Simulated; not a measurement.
# How long does r²SCAN take for ZrMn3?

The system is a crystal of composition ZrMn3. A run at the r²SCAN level (4 atoms, 10×10×10 k mesh) needed 42 s, on 2 threads of an Arm Neoverse V2. Every run below took under a minute.

Cell: 4 atoms, space group Pm-3m, edges of 3.956 Å, angles of 90°, 15.48 Å³ per atom. Single points with forces, stress and populations, run with an electronic-structure code. Settings: a 10×10×10 k mesh; spin-polarised. Hardware for each run: 2 threads of an Arm Neoverse V2.

| Method | Basis | Gap (eV) | Pressure (GPa) | Net moment (μB) | Wall time | Notes |
| --- | --- | --- | --- | --- | --- | --- |
| PBE | PAW, 420 eV | none | −0.1 | 8.71 | 16 s |  |
| r²SCAN | PAW, 500 eV | none | 3.4 | 8.83 | 42 s | also fields on a grid |

No ratio is drawn from the two times, since the runs differ in settings.

The r²SCAN run was launched with `dft run input.yaml --threads 2 --pin off --max-ram 2662MiB --backend cpu --events-out ev --progress --plain --runs-dir out`.

Times are wall-clock times, each measured once on a shared host, where other jobs can slow it. The times of the program are those of a development build of December 2026. With spin, its times can include a search for a lower state. The results hold for the settings shown, and need not be converged.
